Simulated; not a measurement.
# MgSi32: results and run times by method

The system is a supercell of composition MgSi32 with a charge of +2 per cell. A run at the HSE06 level (33 atoms, 1×1×1 shifted k mesh) needed 5.8 s, on one NVIDIA H100 GPU and 2 threads of an AMD EPYC 7R13 (Zen 3), building on an earlier run. Every run below took under five minutes.

Cell: 33 atoms, edges of 9.474 Å, angles of 109.5°, 19.84 Å³ per atom. Single points with forces, run with an electronic-structure code. Settings: a 1×1×1 shifted k mesh; no spin polarisation. Hardware for each run: one NVIDIA H100 GPU and 2 threads of an AMD EPYC 7R13 (Zen 3).
- PBE (plane waves to 550 eV with PAW (an earlier set)): 2.3 s; gap 1.68 eV, largest force 0.016 eV/Å
- r²SCAN (plane waves to 500 eV with PAW (an earlier set)): 2.1 s; gap 1.98 eV, largest force 0.054 eV/Å
- HSE06 (plane waves to 420 eV with PAW (an earlier set); started from an earlier run; also populations and analysis of states): 5.8 s; largest force 0.042 eV/Å

No ratio to PBE is drawn for r²SCAN or HSE06, since the runs differ in settings. At one k point in this cell, the results of HSE06 may be off.

Another structure of this composition, at the start: 33 atoms, edges of 9.429 Å, angles of 109.5°, 19.55 Å³ per atom. Relaxation of the atoms, run with an electronic-structure code. Settings: plane waves to 500 eV with PAW; a 2×2×2 shifted k mesh; no spin polarisation. r²SCAN took 74 s on 8 threads of an AMD EPYC (Zen 3). Result: gap 1.45 eV.

The r²SCAN (relaxation) run was launched with `dft run input.yaml --threads 8 --pin off --max-ram 20480MiB --backend cpu --events-out ev --progress --plain --runs-dir out`.

Each time is the wall time of a single run on a shared host, where other jobs can slow it. Other jobs may have used the GPU too. The times of the program are those of a development build of December 2026. Gaps lie between the cell's highest filled and lowest empty level on the k mesh. The 1×1×1 mesh is coarse, and a denser one would cost more. The results hold for the settings shown, and need not be converged.
